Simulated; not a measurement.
# How long does HSE06 take for SnSi47C48?

The system is a supercell of composition SnSi47C48 with a charge of +1 per cell. A run at the HSE06 level (96 atoms, 1×1×1 shifted k mesh) took 7.6 min, on 8 threads of an Intel Xeon Platinum 8488C (Sapphire Rapids), building on an earlier run. Every run below took under ten minutes.

Cell: 96 atoms, edges of 10.718, 10.718 and 10.129 Å, angles of 90°, 90° and 120°, 10.50 Å³ per atom. Single points with forces, run with an electronic-structure code. Settings: spin-polarised; total moment held. Each one ran with 8 threads of an Intel Xeon Platinum 8488C (Sapphire Rapids).
- PBE (plane waves to 420 eV with PAW (an earlier set); 2×2×2 shifted mesh; started from an earlier run; also populations, field gradients and analysis of states): 1.9 min; no gap, largest force 0.124 eV/Å, net moment 1.00 μB
- r²SCAN (plane waves to 500 eV with PAW (an earlier set); 1×1×1 shifted mesh): 52 s; gap 0.09 eV, largest force 0.091 eV/Å, net moment 1.00 μB
- HSE06 (plane waves to 420 eV with PAW (an earlier set); 1×1×1 shifted mesh; started from an earlier run; also populations, field gradients and analysis of states): 7.6 min; largest force 0.180 eV/Å

No ratio to PBE is drawn for r²SCAN or HSE06, since the runs differ in settings. At one k point in this cell, the results of HSE06 may be off.

The HSE06 run was launched with `dft run input.yaml --threads 8 --pin off --max-ram 19783MiB --backend cpu --events-out ev --progress --plain --runs-dir out`.

Each time is the wall time of a single run on a shared host, where other jobs can slow it. The program was a development build of December 2026, and later builds may differ in speed. With spin, its times can include a search for a lower state. Gaps lie between the cell's highest filled and lowest empty level on the k mesh. The results hold for the settings shown, and need not be converged.
